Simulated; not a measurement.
C2H3NOSe at 3 levels of theory: results, times and hardware

C2H3NOSe (SMILES NC1[Se]C1=O) has 8 atoms, and is taken here as neutral and with spin multiplicity 3, which need not be its ground state. A run at the CCSD/def2-mTZVP level (126 basis functions) needed 4.2 min, on 4 threads of an Arm Neoverse V2. Every run below took under five minutes.

Neighbour distances include: C–Se 1.89 to 2.17 Å, C–O 1.19 Å, C–N 1.36 Å, C–C 1.46 Å. Single points, run with an electronic-structure code. Settings: unrestricted. Each run used 4 threads of an Arm Neoverse V2.

Method             Basis                        Energy (hartree)  Correlation energy (hartree)  Dipole (D)  Wall time  Notes
revPBE-D3(BJ)-ATM  cc-pVDZ (98 functions)       −2609.14676       –                             –           4.2 s      density fitting
LC-ωPBE            aug-cc-pVDZ (155 functions)  −2608.92189       –                             4.29        10 s       density fitting; also forces
CCSD               def2-mTZVP (126 functions)   −2607.39042       −0.85143                      –           4.2 min    13 frozen orbitals

No ratio to revPBE-D3(BJ)-ATM/cc-pVDZ is drawn for LC-ωPBE/aug-cc-pVDZ or CCSD/def2-mTZVP, since the runs differ in settings.

The CCSD/def2-mTZVP run was launched with:
    dft run in.yaml --threads 4 --pin off --events-out ev --progress --plain --max-ram 10444MiB

Times are wall-clock times, each measured once on a host shared with other jobs, which makes it rough. The program was a development build of December 2026, and later builds may differ in speed. Unless noted, its times include a search for a lower state from other starts. Results belong to these settings; their convergence is not shown here.
